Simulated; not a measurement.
# C5H6BNSi at 2 levels of theory: results, times and hardware

C5H6BNSi (SMILES N#CC1=CC=CB1[SiH3]) has 14 atoms, and is taken here as neutral and with spin multiplicity 1. A run at the r²SCAN-D4/def2-SVP level (146 basis functions) finished in 3.6 s, on 2 threads of an Arm Neoverse V2.

Neighbour distances include: B–Si 1.97 Å, C–N 1.15 Å, C–C 1.35 to 1.46 Å, B–C 1.55 to 1.57 Å. Single points, computed with an electronic-structure code. Each one ran with 2 threads of an Arm Neoverse V2.
- r²SCAN-D4 (def2-SVP, 146 functions; no search from other starts): 3.6 s; energy −562.66091 hartree, HOMO–LUMO gap 1.78 eV
- HF (STO-3G, 50 functions): 0.28 s; energy −554.14331 hartree

No ratio is drawn from the two times, since the runs differ in settings.

The r²SCAN-D4/def2-SVP run was launched with `dft run input.yaml --threads 2 --pin off --max-ram 5220MiB --events-out events.jsonl --progress --plain --runs-dir runs`.

Each time is the wall time of a single run on a host shared with other jobs, which makes it rough. The program was a development build of December 2026, and later builds may differ in speed. Unless noted, its times include a search for a lower state from other starts. Results belong to these settings; their convergence is not shown here.
